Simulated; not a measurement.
# Timings for CH4ClSi2: r²SCAN, CCSD(T) and more

CH4ClSi2 (SMILES C[SiH]=[Si]Cl) has 8 atoms, and is taken here as neutral and with spin multiplicity 2. A run at the CCSD(T)/def2-SVP level (88 basis functions) needed 6.0 s, on 2 threads of an Intel Xeon 6975P-C (Granite Rapids). Every run below took under ten seconds.

Neighbour distances include: Si–Cl 2.13 Å, Si–Si 2.32 Å, Si–C 1.88 Å, Si–H 1.50 Å. Single points, computed with an electronic-structure code. Settings: unrestricted. Each one ran with 2 threads of an Intel Xeon 6975P-C (Granite Rapids).
- MP2 (def2-TZVPP, 213 functions; 16 frozen orbitals): 9.0 s; energy −1078.15846 hartree, correlation energy −0.56874 hartree
- CCSD(T) (def2-SVP, 88 functions; 16 frozen orbitals): 6.0 s; energy −1077.69214 hartree, correlation energy −0.50992 hartree

No cost ratio is given, since the runs differ in settings.

Another geometry was used too. Neighbour distances include: Si–Cl 2.13 Å, Si–Si 2.23 Å, Si–C 1.93 Å, Si–H 1.48 Å. Single point, run with an electronic-structure code. Settings: def2-SVP (88 functions); unrestricted; no search from other starts. r²SCAN-D4 took 1.5 s on 2 threads of an Intel Xeon 6975P-C (Granite Rapids). Result: energy −1079.20534 hartree.

The CCSD(T)/def2-SVP run was launched with `dft run input.yaml --threads 2 --pin off --max-ram 4350MiB --events-out events.jsonl --progress --plain --runs-dir runs`.

Each time is the wall time of a single run on a host shared with other jobs, which makes it rough. The program was a development build of December 2026, and later builds may differ in speed. Unless noted, its times include a search for a lower state from other starts. The results hold for the settings shown, and need not be converged.
